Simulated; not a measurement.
# How long does r²SCAN take for BaAg5?

The system is a crystal of composition BaAg5. A relaxation of cell and atoms at the r²SCAN level (6 atoms, 6×6×8 k mesh) took 2.1 min, on 1 thread of an Arm Neoverse V2.

Starting cell: 6 atoms, space group P6/mmm, edges of 5.890, 5.890 and 4.559 Å, angles of 90°, 90° and 120°, 22.83 Å³ per atom. Relaxations of cell and atoms, run with an electronic-structure code. Settings: a 6×6×8 k mesh; no spin polarisation. Hardware for each run: 1 thread of an Arm Neoverse V2.
- PBE (plane waves to 420 eV with PAW): 81 s; relaxed volume 23.41 Å³/atom, no gap
- r²SCAN (plane waves to 500 eV with PAW): 2.1 min; relaxed volume 22.70 Å³/atom, no gap

No ratio is drawn from the two times, since the runs differ in settings.

The r²SCAN run was launched with `dft run input.yaml --threads 1 --pin off --max-ram 2560MiB --backend cpu --events-out ev --progress --plain --runs-dir out`.

Each time is the wall time of a single run on a host shared with other jobs, which makes it rough. The times of the program are those of a development build of December 2026. The results hold for the settings shown, and need not be converged.
